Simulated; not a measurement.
# The cost of calculations on Ga33N31

The system is a supercell of composition Ga33N31 with a charge of −1 per cell. A run at the HSE06 level (64 atoms, 1×1×1 shifted k mesh) needed 45 s, on one NVIDIA GB300 GPU and 8 threads of an Arm Neoverse V2.

Cell: 64 atoms, edges of 8.996 Å, angles of 90°, 11.38 Å³ per atom. Single point with forces, populations and analysis of states, computed with an electronic-structure code. Settings: plane waves to 420 eV with PAW; a 1×1×1 shifted k mesh; spin-polarised; symmetry off. HSE06 took 45 s on one NVIDIA GB300 GPU and 8 threads of an Arm Neoverse V2. Result: gap 1.09 eV, largest force 0.163 eV/Å, net moment 1.00 μB.

Starting cell: 64 atoms, edges of 8.996 Å, angles of 90°, 11.38 Å³ per atom. Its atoms' positions may differ from those above. Relaxation of the atoms, computed with an electronic-structure code. Further output: populations. Settings: plane waves to 420 eV with PAW; a 1×1×1 shifted k mesh; spin-polarised; symmetry off. PBEsol took 9.1 s on one NVIDIA GB300 GPU and 8 threads of an Arm Neoverse V2. Result: gap 0.29 eV, net moment 1.00 μB.

The HSE06 run was launched with `dft run in.yaml --threads 8 --pin off --max-ram 118750MiB --runs-dir r --events-out ev --progress --plain --backend cuda --devices 0,`.

Each time is the wall time of a single run on a shared host, where other jobs can slow it. Other jobs may have used the GPU too. The times of the program are those of a development build of December 2026. With spin, its times can include a search for a lower state. Gaps lie between the cell's highest filled and lowest empty level on the k mesh. The 1×1×1 mesh is coarse, and a denser one would cost more. The results hold for the settings shown, and need not be converged.
